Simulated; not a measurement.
C4H10AlF at 10 levels of theory: results, times and hardware

C4H10AlF has 16 atoms, and is taken here as neutral and with spin multiplicity 1. A run at the CCSD(T)/def2-TZVPP level needed 14 s, on one NVIDIA H100 GPU and 2 threads of an AMD EPYC 7R13 (Zen 3).

Neighbour distances: Al–F 1.68 Å, Al–C 1.96 Å, C–C 1.53 Å, C–H 1.10 to 1.11 Å. Single points, computed with an electronic-structure code. Settings: def2-TZVPP. Each run used one NVIDIA H100 GPU and 2 threads of an AMD EPYC 7R13 (Zen 3).

Method     Energy (hartree)  Dipole (D)  Wall time  Notes
PBE-D4     −500.46286        1.87        3.2 s      also forces
r²SCAN-D4  −500.74960        1.86        3.6 s      also forces
B3LYP-D4   −500.97009        1.90        3.6 s      also forces
PBE0-D4    −500.51572        1.93        3.5 s      also forces
ωB97M-V    −500.77856        1.86        6.3 s      also forces
PBE-QIDH   −500.38811        –           4.0 s
MP2        −499.88487        –           2.1 s
CCSD(T)    −499.97884        –           14 s

No ratio to PBE-D4 is drawn for the higher levels, because of different settings or a GPU on a shared host.

Another geometry was used too. Neighbour distances: Al–F 1.66 Å, Al–C 1.95 Å, C–C 1.53 Å, C–H 1.09 to 1.10 Å. Single points, run with an electronic-structure code. Settings: def2-TZVPP. Hardware for each run: 4 threads of an Arm Neoverse V1.

Method   Energy (hartree)  Correlation energy (hartree)  HOMO–LUMO gap (eV)  Wall time  Notes
BLYP-D4  −500.83783        –                             4.90                3.8 s
RPA@PBE  −500.50445        −1.71681                      –                   15 s       10 frozen orbitals

On like hardware and at like settings, RPA@PBE took about 3.8 times as long as BLYP-D4.

The RPA@PBE run was launched with:
    dft run in.yaml --threads 4 --pin off --events-out ev --progress --plain --max-ram 11315MiB

Each time is the wall time of a single run on a host shared with other jobs, which makes it rough. Other jobs may have used the GPU too. The program was a development build of December 2026, and later builds may differ in speed. Unless noted, its times include a search for a lower state from other starts. Results belong to these settings; their convergence is not shown here.
